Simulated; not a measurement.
# Timings for C5H5NOSi: r²SCAN, CCSD(T) and more

C5H5NOSi (SMILES N#Cc1ccc([SiH3])o1) has 13 atoms, and is taken here as neutral and with spin multiplicity 1. A run at the CCSD(T)/def2-SVP level (141 basis functions) finished in 74 s, on 2 threads of an Intel Xeon at 2.5 GHz (Skylake/Cascade Lake). Every run below took under five minutes.

Neighbour distances include: Si–C 1.88 Å, C–O 1.35 to 1.36 Å, C–N 1.16 Å, C–C 1.37 to 1.42 Å. Single points, run with an electronic-structure code. Each one ran with 2 threads of an Intel Xeon at 2.5 GHz (Skylake/Cascade Lake).

| Method | Basis | Energy (hartree) | Correlation energy (hartree) | Wall time | Notes |
| --- | --- | --- | --- | --- | --- |
| MP2 | def2-TZVPP (329 functions) | −611.89772 | −1.31397 | 43 s | 12 frozen orbitals |
| CCSD(T) | def2-SVP (141 functions) | −611.27554 | −1.16184 | 74 s | 12 frozen orbitals |

No ratio is drawn from the two times, since the runs differ in settings.

Another geometry was used too. Neighbour distances include: Si–C 1.88 Å, C–O 1.35 Å, C–N 1.15 Å, C–C 1.37 to 1.40 Å. Single point, computed with an electronic-structure code. Settings: def2-SVP (141 functions); no search from other starts. r²SCAN-D4 took 1.7 s on 4 threads of an Arm Neoverse V2. Result: energy −612.42145 hartree.

The CCSD(T)/def2-SVP run was launched with `dft run input.yaml --threads 2 --pin off --max-ram 5220MiB --events-out events.jsonl --progress --plain --runs-dir runs`.

Each time is the wall time of a single run on a host shared with other jobs, which makes it rough. The times of the program are those of a development build of December 2026. Unless noted, its times include a search for a lower state from other starts. The results hold for the settings shown, and need not be converged.
